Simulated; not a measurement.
# CMoO at 11 levels of theory: results, times and hardware

CMoO has 3 atoms, and is taken here with a charge of +1 and with spin multiplicity 2. A run at the CCSDT(Q)/def2-SVP level (59 basis functions) finished in 77 s, on one NVIDIA H100 GPU and 2 threads of an AMD EPYC 7R13 (Zen 3). Every run below took under five minutes.

Neighbour distances: Mo–C 1.87 Å, C–O 1.16 Å. Single points, run with an electronic-structure code. Settings: def2-SVP (59 functions); core potential.

| Method | Energy (hartree) | Correlation energy (hartree) | Wall time | Hardware | Notes |
| --- | --- | --- | --- | --- | --- |
| PBE | −180.94119 | – | 20 s | 1 thread, AMD EPYC 7R13 (Zen 3) | unrestricted |
| revPBE | −181.07272 | – | 20 s | 1 thread, AMD EPYC 7R13 (Zen 3) | unrestricted |
| r²SCAN | −181.01177 | – | 35 s | 1 thread, AMD EPYC 7R13 (Zen 3) | unrestricted |
| HF | −179.84590 | – | 9.5 s | 1 thread, AMD EPYC 7R13 (Zen 3) | unrestricted |
| B3LYP | −181.05869 | – | 15 s | 1 thread, AMD EPYC 7R13 (Zen 3) | unrestricted |
| PBE0 | −180.90074 | – | 12 s | 1 thread, AMD EPYC 7R13 (Zen 3) | unrestricted |
| ωB97M-V | −180.91351 | – | 64 s | 1 thread, AMD EPYC 7R13 (Zen 3) | unrestricted |
| B2PLYP | −180.75373 | – | 23 s | 1 thread, AMD EPYC 7R13 (Zen 3) | 6 frozen orbitals; unrestricted |
| RPA@PBE | −180.41755 | −0.62329 | 19 s | 1 thread, AMD EPYC 7R13 (Zen 3) | 6 frozen orbitals; unrestricted |
| CCSD(T) | −180.25105 | −0.42835 | 41 s | 1 thread, AMD EPYC 7R13 (Zen 3) | 6 frozen orbitals; restricted open-shell |
| CCSDT(Q) | −180.25499 | −0.43229 | 77 s | 1 × NVIDIA H100 + 2 threads, AMD EPYC 7R13 (Zen 3) | 6 frozen orbitals; restricted open-shell |

No ratio to PBE is drawn for the higher levels, because of different hardware or settings or searches for a lower state. ⟨S²⟩ of the unrestricted determinant reaches 2.20, against 0.75 for a pure spin state. CCSDT(Q) lies 3.94 millihartree below CCSD(T).

The CCSDT(Q) run was launched with `dft run in.yaml --threads 2 --pin off --events-out ev --progress --plain --max-ram 24576MiB --backend cuda --devices 0, --max-vram 18GiB`.

Each time is the wall time of a single run on a host shared with other jobs, which makes it rough. Other jobs may have used the GPU too. The times of the program are those of a development build of December 2026. Unless noted, its times include a search for a lower state from other starts. The results hold for the settings shown, and need not be converged.
